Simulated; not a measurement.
# CHCuO at 3 levels of theory: results, times and hardware

CHCuO has 4 atoms, and is taken here as neutral and with spin multiplicity 3, which need not be its ground state. A run at the PBE0-D4/def2-TZVP level (113 basis functions) needed 23 s, on 4 threads of an Arm Neoverse V2.

Neighbour distances: Cu–C 1.84 Å, C–O 1.12 Å, Cu–H 1.52 Å. Single points, run with an electronic-structure code. Settings: def2-TZVP (113 functions); unrestricted; no search from other starts. Hardware for each run: 4 threads of an Arm Neoverse V2.

| Method | Energy (hartree) | Wall time | Notes |
| --- | --- | --- | --- |
| PBE-D4 | −1754.00378 | 4.6 s | started from an earlier run |
| r²SCAN-D4 | −1754.30278 | 23 s | started from an earlier run |
| PBE0-D4 | −1753.99462 | 23 s |  |

No ratio to PBE-D4 is drawn for r²SCAN-D4 or PBE0-D4, because of different settings or a start from an earlier run.

The PBE0-D4 run was launched with `dft run in.yaml --threads 4 --pin off --events-out ev --progress --plain --max-ram 3916MiB`.

Times are wall-clock times, each measured once on a shared host, where other jobs can slow it. The times of the program are those of a development build of December 2026. Results belong to these settings; their convergence is not shown here.
